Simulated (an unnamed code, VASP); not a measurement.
# How long does HSE06 take for ScSi23O48?

The system is a supercell of composition ScSi23O48 with a charge of +1 per cell. A run at the HSE06 level (72 atoms, 1×1×1 shifted k mesh) finished in 61 s in the unnamed code, on one NVIDIA GB300 GPU and 8 threads of an Arm Neoverse V2.

Cell: 72 atoms, edges of 10.042, 10.042 and 11.019 Å, angles of 90°, 90° and 120°, 13.36 Å³ per atom. Single points with forces, stress and populations, computed with VASP 6.6.1. Settings: a 1×1×1 k mesh; spin-polarised; total moment held.

| Method | Basis | Largest force (eV/Å) | Net moment (μB) | Hardware | Notes |
| --- | --- | --- | --- | --- | --- |
| PBE | PAW (O, Sc_sv, Si), 520 eV | 0.069 | 2.00 | 1 MPI rank, Intel Xeon (Emerald Rapids) | also fields on a grid |
| r²SCAN | PAW (O, Sc_sv, Si), 580 eV | 0.405 | 2.00 | 1 × NVIDIA H100 + 4 MPI ranks, AMD EPYC 7R13 (Zen 3) |  |

Another structure of this composition: 72 atoms, edges of 9.902, 9.902 and 10.886 Å, angles of 90°, 90° and 120°, 12.84 Å³ per atom. Single point with forces, populations and analysis of states, computed with the unnamed code. Settings: plane waves to 420 eV with PAW; a 1×1×1 shifted k mesh; spin-polarised; symmetry off. HSE06 took 61 s on one NVIDIA GB300 GPU and 8 threads of an Arm Neoverse V2. Result: gap 0.40 eV, largest force 1.385 eV/Å, net moment 2.00 μB.

At one k point in this cell, the results of HSE06 may be off. The forces show that the atoms are well away from equilibrium.

The HSE06 run was launched with `dft run in.yaml --threads 8 --pin off --max-ram 118750MiB --runs-dir r --events-out ev --progress --plain --backend cuda --devices 0,`.

Each time is the wall time of a single run on a shared host, where other jobs can slow it. Other jobs may have used the GPU too. The times of the unnamed code are those of a development build of December 2026. With spin, its times can include a search for a lower state. Gaps lie between the cell's highest filled and lowest empty level on the k mesh. The 1×1×1 mesh is coarse, and a denser one would cost more. The results hold for the settings shown, and need not be converged.
